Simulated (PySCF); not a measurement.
# C4H17N3Si3: results and run times by method

C4H17N3Si3 (SMILES CCC[SiH]1N[SiH2]N[SiH](C)N1) has 27 atoms, and is taken here as neutral and with spin multiplicity 1. An NMR calculation at the PBE0/pcSseg-1 level (276 basis functions) finished in 3.3 min in PySCF, on 1 thread of an AMD EPYC. Every run below took under five minutes.

Neighbour distances include: Si–N 1.73 to 1.75 Å, Si–C 1.87 to 1.88 Å, C–C 1.52 to 1.53 Å, Si–H 1.50 Å. NMR calculations, run with PySCF 2.14.0 (with in-house routines). Settings: pcSseg-1 (276 functions); density fitting. Each one ran with 1 thread of an AMD EPYC.
- CAM-B3LYP: 3.7 min; mean C shielding 167.4 ppm, mean H shielding 29.61 ppm, HOMO–LUMO gap 10.23 eV
- PBE0 (also field gradients and fields on a grid): 3.3 min; mean C shielding 169.3 ppm, mean H shielding 29.48 ppm, HOMO–LUMO gap 7.87 eV

No cost ratio is given, since the runs differ in settings.

Times are wall-clock times, each measured once on a host shared with other jobs, which makes it rough. Results belong to these settings; their convergence is not shown here.
